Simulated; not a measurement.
# What PBE and full CI cost for Mg2

Mg2 has 2 atoms, and is taken here with a charge of −1 and with spin multiplicity 6, which need not be its ground state. A run at the full CI/aug-cc-pVDZ level (54 basis functions) finished in 43 s, on 1 thread of an Arm Neoverse V2.

Neighbour distances: Mg–Mg 2.71 Å. Single points, run with an electronic-structure code.

| Method | Basis | Energy (hartree) | Correlation energy (hartree) | Wall time | Hardware | Notes |
| --- | --- | --- | --- | --- | --- | --- |
| PBE | aug-cc-pVTZ (100 functions) | −399.78080 | – | 8.5 s | 1 thread, AMD EPYC 9B45 (Zen 5) | unrestricted |
| r²SCAN | aug-cc-pVTZ (100 functions) | −399.98849 | – | 10 s | 1 thread, AMD EPYC 9B45 (Zen 5) | unrestricted |
| HF | aug-cc-pVTZ (100 functions) | −399.14427 | – | 2.4 s | 1 thread, AMD EPYC 9B45 (Zen 5) | unrestricted |
| B3LYP | aug-cc-pVTZ (100 functions) | −400.05267 | – | 13 s | 1 thread, AMD EPYC 9B45 (Zen 5) | unrestricted |
| PBE0 | aug-cc-pVTZ (100 functions) | −399.82165 | – | 4.5 s | 1 thread, AMD EPYC 9B45 (Zen 5) | unrestricted |
| ωB97M-V | aug-cc-pVTZ (100 functions) | −399.97224 | – | 25 s | 1 thread, AMD EPYC 9B45 (Zen 5) | unrestricted |
| B2PLYP | aug-cc-pVTZ (100 functions) | −399.78339 | – | 9.5 s | 1 thread, AMD EPYC 9B45 (Zen 5) | 10 frozen orbitals; unrestricted |
| MP2 | 6-31++G** (46 functions) | −399.12655 | −0.01920 | 1.1 s | 1 thread, Arm Neoverse V2 | 10 frozen orbitals; restricted open-shell |
| RPA@PBE | aug-cc-pVTZ (100 functions) | −399.24680 | −0.11503 | 9.5 s | 1 thread, AMD EPYC 9B45 (Zen 5) | 10 frozen orbitals; unrestricted |
| CCSD(T) | aug-cc-pVTZ (100 functions) | −399.18080 | −0.03651 | 8.5 s | 1 thread, AMD EPYC 9B45 (Zen 5) | 10 frozen orbitals; unrestricted |
| CCSDT(Q) | aug-cc-pVTZ (100 functions) | −399.18155 | −0.03727 | 35 s | 1 thread, AMD EPYC 9B45 (Zen 5) | 10 frozen orbitals; unrestricted |
| full CI | aug-cc-pVDZ (54 functions) | −399.16675 | – | 43 s | 1 thread, Arm Neoverse V2 | 10 frozen orbitals; restricted open-shell |

No ratio to PBE/aug-cc-pVTZ is drawn for the higher levels, because of different hardware or settings or searches for a lower state. The highest filled level lies above zero in at least one run, where the extra charge is then held only by the finite basis. CCSDT(Q)/aug-cc-pVTZ lies 0.75 millihartree below CCSD(T)/aug-cc-pVTZ.

The full CI/aug-cc-pVDZ run was launched with `dft run in.yaml --threads 1 --pin off --events-out ev --progress --plain --max-ram 2393MiB`.

Times are wall-clock times, each measured once on a host shared with other jobs, which makes it rough. The times of the program are those of a development build of December 2026. Unless noted, its times include a search for a lower state from other starts. Results belong to these settings; their convergence is not shown here.
